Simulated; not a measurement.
# AlGeSiH6 at 2 levels of theory: results, times and hardware

AlGeSiH6 has 9 atoms, and is taken here as neutral and with spin multiplicity 2. A run at the r²SCAN-D4/def2-SVP level (98 basis functions) finished in 3.6 s, on 2 threads of an Intel Xeon Platinum 8259CL (Cascade Lake). Every run below took under ten seconds.

Neighbour distances include: Ge–Si 2.34 Å, Al–Ge 2.66 Å, Ge–H 1.81 Å, Si–H 1.47 to 1.48 Å. Single points, computed with an electronic-structure code. Settings: unrestricted. Each one ran with 2 threads of an Intel Xeon Platinum 8259CL (Cascade Lake).
- r²SCAN-D4 (def2-SVP, 98 functions; no search from other starts): 3.6 s; energy −2611.93443 hartree
- HF (STO-3G, 42 functions): 0.83 s; energy −2579.67843 hartree

No ratio is drawn from the two times, since the runs differ in settings.

The r²SCAN-D4/def2-SVP run was launched with `dft run input.yaml --threads 2 --pin off --max-ram 4350MiB --events-out events.jsonl --progress --plain --runs-dir runs`.

Times are wall-clock times, each measured once on a host shared with other jobs, which makes it rough. The times of the program are those of a development build of December 2026. Unless noted, its times include a search for a lower state from other starts. The results hold for the settings shown, and need not be converged.
